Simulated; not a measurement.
# CH7ClSSi2 at 11 levels of theory: results, times and hardware

CH7ClSSi2 (SMILES C[SiH2]S[SiH2]Cl) has 12 atoms, and is taken here as neutral and with spin multiplicity 1. A run at the CCSD(T)/def2-TZVPP level (297 basis functions) finished in 5.3 min, on 4 threads of an Arm Neoverse V1. Every run below took under ten minutes.

Neighbour distances include: Si–Cl 2.06 Å, Si–S 2.12 to 2.15 Å, Si–C 1.86 Å, Si–H 1.48 to 1.49 Å. Single points, computed with an electronic-structure code. Hardware for each run: 4 threads of an Arm Neoverse V1.

| Method | Basis | Energy (hartree) | Correlation energy (hartree) | HOMO–LUMO gap (eV) | Dipole (D) | Wall time | Notes |
| --- | --- | --- | --- | --- | --- | --- | --- |
| LDA | def2-TZVPP (297 functions) | −1474.27803 | – | 5.41 | – | 2.1 s |  |
| revPBE-D4 | def2-TZVPP (297 functions) | −1479.61037 | – | 5.66 | – | 3.4 s |  |
| B97M-V | def2-TZVPP (297 functions) | −1479.50978 | – | 6.22 | – | 15 s |  |
| r²SCAN-D4 | def2-TZVPP (297 functions) | −1479.74195 | – | 6.20 | 1.88 | 8.5 s | also forces |
| BHLYP-D4 | def2-TZVPP (297 functions) | −1479.86327 | – | 9.59 | – | 6.5 s |  |
| HSE06-D4 | def2-TZVPP (297 functions) | −1479.26651 | – | 6.86 | – | 7.0 s |  |
| PBE0-D4 | def2-TZVPP (297 functions) | −1479.29836 | – | 7.63 | – | 6.5 s |  |
| PBE-QIDH | def2-TZVPP (297 functions) | −1478.94734 | – | – | – | 10 s | 21 frozen orbitals |
| MP2 | def2-QZVPP (547 functions) | −1477.92763 | −0.85815 | – | – | 37 s | 21 frozen orbitals |
| RPA@PBE | def2-TZVPP (297 functions) | −1478.34998 | −1.39271 | – | – | 8.0 s | 21 frozen orbitals |
| CCSD(T) | def2-TZVPP (297 functions) | −1477.92712 | −0.90164 | – | – | 5.3 min | 21 frozen orbitals |

On like hardware and at like settings, PBE-QIDH/def2-TZVPP took about 4.7 times as long as LDA/def2-TZVPP, RPA@PBE/def2-TZVPP about 3.8 times and CCSD(T)/def2-TZVPP about 150 times. No ratio to LDA/def2-TZVPP is drawn for r²SCAN-D4/def2-TZVPP or MP2/def2-QZVPP, since the runs differ in settings.

The CCSD(T)/def2-TZVPP run was launched with `dft run in.yaml --threads 4 --pin off --events-out ev --progress --plain --max-ram 10444MiB`.

Each time is the wall time of a single run on a shared host, where other jobs can slow it. The times of the program are those of a development build of December 2026. Unless noted, its times include a search for a lower state from other starts. The results hold for the settings shown, and need not be converged.
